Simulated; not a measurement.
# How long does PBE0 take for C2H5ClZn?

C2H5ClZn (SMILES C[CH2][Zn][Cl]) has 9 atoms, and is taken here as neutral and with spin multiplicity 3, which need not be its ground state. A run at the PBE0/def2-TZVPD level (216 basis functions) needed 28 s, on 2 threads of an Intel Xeon at 2.7 GHz.

Neighbour distances: Zn–Cl 2.13 Å, Zn–C 1.95 Å, C–C 1.53 Å, C–H 1.10 Å. Single point, run with an electronic-structure code. Settings: def2-TZVPD (216 functions); unrestricted. PBE0 took 28 s on 2 threads of an Intel Xeon at 2.7 GHz. Result: energy −2318.21807 hartree.

Another geometry was used too. Neighbour distances: Zn–Cl 2.14 Å, Zn–C 2.04 Å, C–C 1.52 Å, C–H 1.09 Å. Single point, run with an electronic-structure code. Settings: def2-SVP (102 functions); unrestricted; no search from other starts. r²SCAN-D4 took 3.0 s on 2 threads of an Intel Xeon at 2.7 GHz. Result: energy −2318.14057 hartree.

The PBE0/def2-TZVPD run was launched with `dft run input.yaml --threads 2 --pin off --max-ram 4350MiB --events-out events.jsonl --progress --plain --runs-dir runs`.

Each time is the wall time of a single run on a shared host, where other jobs can slow it. The times of the program are those of a development build of December 2026. Unless noted, its times include a search for a lower state from other starts. The results hold for the settings shown, and need not be converged.
